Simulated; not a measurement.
# SnNH2ClF2 at 11 levels of theory: results, times and hardware

SnNH2ClF2 (SMILES [NH2][Sn]([F])([F])[Cl]) has 7 atoms, and is taken here as neutral and with spin multiplicity 1. A run at the CCSD(T)/def2-TZVPP level (213 basis functions) finished in 2.1 min, on 4 threads of an Arm Neoverse V2. Every run below took under five minutes.

Neighbour distances: Sn–Cl 2.28 Å, Sn–F 1.89 to 1.90 Å, Sn–N 1.99 Å, N–H 1.01 Å. Single points, run with an electronic-structure code. Settings: core potential. Hardware for each run: 4 threads of an Arm Neoverse V2.

| Method | Basis | Energy (hartree) | Correlation energy (hartree) | HOMO–LUMO gap (eV) | Dipole (D) | Wall time | Notes |
| --- | --- | --- | --- | --- | --- | --- | --- |
| LDA | def2-TZVPP (213 functions) | −926.85347 | – | 3.92 | – | 0.90 s |  |
| revPBE-D4 | def2-TZVPP (213 functions) | −930.28403 | – | 4.13 | – | 1.4 s |  |
| B97M-V | def2-TZVPP (213 functions) | −930.19955 | – | 4.73 | – | 5.5 s |  |
| r²SCAN-D4 | def2-TZVPP (213 functions) | −930.34017 | – | 4.66 | 3.37 | 3.5 s | also forces |
| CAM-B3LYP-D4 | def2-TZVPP (213 functions) | −930.33358 | – | 9.02 | – | 2.6 s |  |
| HSE06-D4 | def2-TZVPP (213 functions) | −929.98084 | – | 5.79 | – | 2.4 s |  |
| PBE0-D4 | def2-TZVPP (213 functions) | −930.00096 | – | 6.57 | – | 2.1 s |  |
| PBE-QIDH | def2-TZVPP (213 functions) | −929.68918 | – | – | – | 4.0 s | 12 frozen orbitals |
| MP2 | def2-QZVPP (383 functions) | −929.14263 | −1.51817 | – | – | 11 s | 12 frozen orbitals |
| RPA@PBE | def2-TZVPP (213 functions) | −929.33616 | −1.81994 | – | – | 4.3 s | 12 frozen orbitals |
| CCSD(T) | def2-TZVPP (213 functions) | −928.86642 | −1.27142 | – | – | 2.1 min | 12 frozen orbitals |

With matching settings and hardware, PBE-QIDH/def2-TZVPP took about 2.8 times as long as revPBE-D4/def2-TZVPP, RPA@PBE/def2-TZVPP about 2.9 times and CCSD(T)/def2-TZVPP about 88 times. No ratio to revPBE-D4/def2-TZVPP is drawn for r²SCAN-D4/def2-TZVPP or MP2/def2-QZVPP, since the runs differ in settings.

The CCSD(T)/def2-TZVPP run was launched with `dft run in.yaml --threads 4 --pin off --events-out ev --progress --plain --max-ram 10444MiB`.

Each time is the wall time of a single run on a host shared with other jobs, which makes it rough. The times of the program are those of a development build of December 2026. Unless noted, its times include a search for a lower state from other starts. Results belong to these settings; their convergence is not shown here.
